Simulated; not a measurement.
# The cost of calculations on Ti3SnC2

The system is a crystal of composition Ti3SnC2. A relaxation of cell and atoms at the r²SCAN level (12 atoms, 12×12×2 k mesh) finished in 4.0 min, on 1 thread of an Arm Neoverse V1. Every run below took under five minutes.

Starting cell: 12 atoms, space group P6_3/mmc, edges of 3.140, 3.140 and 18.683 Å, angles of 90°, 90° and 120°, 13.29 Å³ per atom. Relaxations of cell and atoms, computed with an electronic-structure code. Settings: a 12×12×2 k mesh; no spin polarisation.

| Method | Basis | Relaxed volume (Å³/atom) | Gap (eV) | Wall time | Hardware |
| --- | --- | --- | --- | --- | --- |
| PBE-D3(BJ) | PAW, 420 eV | 12.93 | none | 2.8 min | 1 thread, Arm Neoverse V2 |
| r²SCAN | PAW, 500 eV | 13.27 | none | 4.0 min | 1 thread, Arm Neoverse V1 |

No cost ratio is given, since the runs differ in hardware and settings.

The r²SCAN run was launched with `dft run input.yaml --threads 1 --pin off --max-ram 2560MiB --backend cpu --events-out ev --progress --plain --runs-dir out`.

Each time is the wall time of a single run on a host shared with other jobs, which makes it rough. The program was a development build of December 2026, and later builds may differ in speed. The results hold for the settings shown, and need not be converged.
